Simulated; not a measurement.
How long does r²SCAN take for GaAlBSiH6?

GaAlBSiH6 has 10 atoms, and is taken here with a charge of +1 and with spin multiplicity 1. A run at the r²SCAN-D4/def2-SVP level (112 basis functions) needed 2.5 s, on 2 threads of an Intel Xeon Platinum 8259CL (Cascade Lake).

Neighbour distances include: Ga–Al 2.75 Å, Al–Si 2.42 Å, Al–B 2.11 Å, Al–H 1.62 to 1.86 Å. Single points, computed with an electronic-structure code. Hardware for each run: 2 threads of an Intel Xeon Platinum 8259CL (Cascade Lake).

Method     Basis                     Energy (hartree)  HOMO–LUMO gap (eV)  Wall time  Notes
r²SCAN-D4  def2-SVP (112 functions)  −2484.34416       1.45                2.5 s      no search from other starts
HF         STO-3G (47 functions)     −2452.90621       –                   1.6 s

No cost ratio is given, since the runs differ in settings.

The r²SCAN-D4/def2-SVP run was launched with:
    dft run input.yaml --threads 2 --pin off --max-ram 4350MiB --events-out events.jsonl --progress --plain --runs-dir runs

Each time is the wall time of a single run on a host shared with other jobs, which makes it rough. The program was a development build of December 2026, and later builds may differ in speed. Unless noted, its times include a search for a lower state from other starts. Results belong to these settings; their convergence is not shown here.
